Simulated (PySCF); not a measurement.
# Timings for Si2PNH9: PBE, MP2 and more

Si2PNH9 (SMILES [NH3+][SiH2][SiH2]P) has 13 atoms, and is taken here with a charge of +1 and with spin multiplicity 1. A run at the MP2/def2-TZVP level (196 basis functions) needed 9.4 min in PySCF, on 1 thread of an Intel Xeon at 2.5 GHz (Skylake/Cascade Lake).

Neighbour distances include: Si–P 2.24 Å, Si–Si 2.37 Å, Si–N 2.00 Å, P–H 1.39 Å. Single points with forces, computed with PySCF 2.14.0. Each one ran with 1 thread of an Intel Xeon at 2.5 GHz (Skylake/Cascade Lake).

| Method | Basis | Energy (hartree) | Correlation energy (hartree) | HOMO–LUMO gap (eV) | Wall time | Notes |
| --- | --- | --- | --- | --- | --- | --- |
| PBE | def2-TZVP (196 functions) | −979.78618 | – | 3.81 | 4.1 min |  |
| HF | def2-SVP (113 functions) | −977.75272 | – | 11.33 | 32 s |  |
| B3LYP | 6-31G* (90 functions) | −980.27615 | – | 5.28 | 68 s | Cartesian functions |
| PBE0 | 6-31G** (113 functions) | −979.78212 | – | 5.68 | 96 s |  |
| MP2 | def2-TZVP (196 functions) | −978.73383 | −0.59020 | – | 9.4 min | 16 frozen orbitals |

No ratio to PBE/def2-TZVP is drawn for B3LYP/6-31G*, PBE0/6-31G** or MP2/def2-TZVP, because of different settings or possibly different loads on the hosts.

The MP2/def2-TZVP run was launched with `OMP_NUM_THREADS=1 python run.py`.

Each time is the wall time of a single run on a shared host, where other jobs can slow it. The results hold for the settings shown, and need not be converged.
